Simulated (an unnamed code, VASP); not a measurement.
# Timings for CuAl19: r²SCAN

The system is a slab of composition CuAl19. A relaxation of the atoms at the r²SCAN+rVV10 level (20 atoms, 9×9×1 k mesh) needed 2.9 min in the unnamed code, on 4 threads of an Intel Xeon Platinum 8375C (Ice Lake).

Starting cell: 20 atoms, edges of 5.637, 5.637 and 21.206 Å, angles of 90°, 90° and 120°. Relaxation of the atoms, run with the unnamed code. Settings: plane waves to 500 eV with PAW (an earlier set); a 9×9×1 k mesh; no spin polarisation. r²SCAN+rVV10 took 2.9 min on 4 threads of an Intel Xeon Platinum 8375C (Ice Lake). Result: no gap.

Another structure of this composition, at the start: 20 atoms, edges of 5.678, 5.678 and 21.272 Å, angles of 90°, 90° and 120°. Relaxation of the atoms, computed with VASP 6.6.1. Settings: plane waves to 520 eV with PAW (Al, Cu); a 9×9×1 k mesh; no spin polarisation; PBEsol. Result: no gap.

The r²SCAN+rVV10 run was launched with `dft run input.yaml --threads 4 --pin off --max-ram 10240MiB --backend cpu --events-out ev --progress --plain --runs-dir out`.

Each time is the wall time of a single run on a shared host, where other jobs can slow it. The unnamed code was a development build of December 2026, and later builds may differ in speed. The results hold for the settings shown, and need not be converged.
